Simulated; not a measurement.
# Timings for BSiHSeF: r²SCAN, CCSD(T) and more

BSiHSeF (SMILES FB1[SiH][Se]1) has 5 atoms, and is taken here as neutral and with spin multiplicity 2. A run at the CCSD(T)/def2-SVP level (83 basis functions) took 13 s, on 1 thread of an Intel Xeon 6975P-C (Granite Rapids).

Neighbour distances include: Si–Se 2.35 Å, B–Se 1.93 Å, B–Si 1.94 Å, B–F 1.31 Å. Single points, computed with an electronic-structure code. Settings: unrestricted. Each run used 1 thread of an Intel Xeon 6975P-C (Granite Rapids).
- MP2 (def2-TZVPP, 166 functions; 16 frozen orbitals): 5.4 s; energy −2814.27835 hartree, correlation energy −0.70433 hartree
- CCSD(T) (def2-SVP, 83 functions; 16 frozen orbitals): 13 s; energy −2813.63231 hartree, correlation energy −0.61172 hartree

No ratio is drawn from the two times, since the runs differ in settings.

Another geometry was used too. Neighbour distances include: Si–Se 2.71 Å, B–Se 1.85 Å, B–Si 1.93 Å, B–F 1.32 Å. Single point, computed with an electronic-structure code. Settings: def2-SVP (83 functions); unrestricted; no search from other starts. r²SCAN-D4 took 2.2 s on 1 thread of an Intel Xeon 6975P-C (Granite Rapids). Result: energy −2815.78630 hartree.

The CCSD(T)/def2-SVP run was launched with `dft run input.yaml --threads 1 --pin off --max-ram 2610MiB --events-out events.jsonl --progress --plain --runs-dir runs`.

Times are wall-clock times, each measured once on a host shared with other jobs, which makes it rough. The program was a development build of December 2026, and later builds may differ in speed. Unless noted, its times include a search for a lower state from other starts. The results hold for the settings shown, and need not be converged.
